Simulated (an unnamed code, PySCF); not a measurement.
# What CCSD(T) cost for C4H9Br

C4H9Br (SMILES CC(C)(C)Br) has 14 atoms, and is taken here as neutral and with spin multiplicity 3, which need not be its ground state. A run at the CCSD(T)/6-31G* level (113 basis functions) took 4.6 min in the unnamed code, on 1 thread of an Arm Neoverse V2.

Neighbour distances: C–Br 1.99 Å, C–C 1.51 Å, C–H 1.09 to 1.10 Å. Single point, computed with the unnamed code. Settings: 6-31G* (113 functions); unrestricted. CCSD(T) (13 frozen orbitals) took 4.6 min on 1 thread of an Arm Neoverse V2. Result: energy −2729.47783 hartree, correlation energy −0.84791 hartree.

Another geometry was used too. Neighbour distances: C–Br 2.02 Å, C–C 1.52 Å, C–H 1.09 Å. Single point, run with PySCF 2.14.0. Settings: def2-TZVP (226 functions); unrestricted; density fitting; B3LYP-D4. Result: energy −2731.92785 hartree, dipole 0.81 D.

The CCSD(T)/6-31G* run was launched with `dft run in.yaml --threads 1 --pin off --max-ram 3480MiB --events-out events.jsonl --progress --plain --runs-dir runs`.

Each time is the wall time of a single run on a host shared with other jobs, which makes it rough. The times of the unnamed code are those of a development build of December 2026. Unless noted, its times include a search for a lower state from other starts. The results hold for the settings shown, and need not be converged.
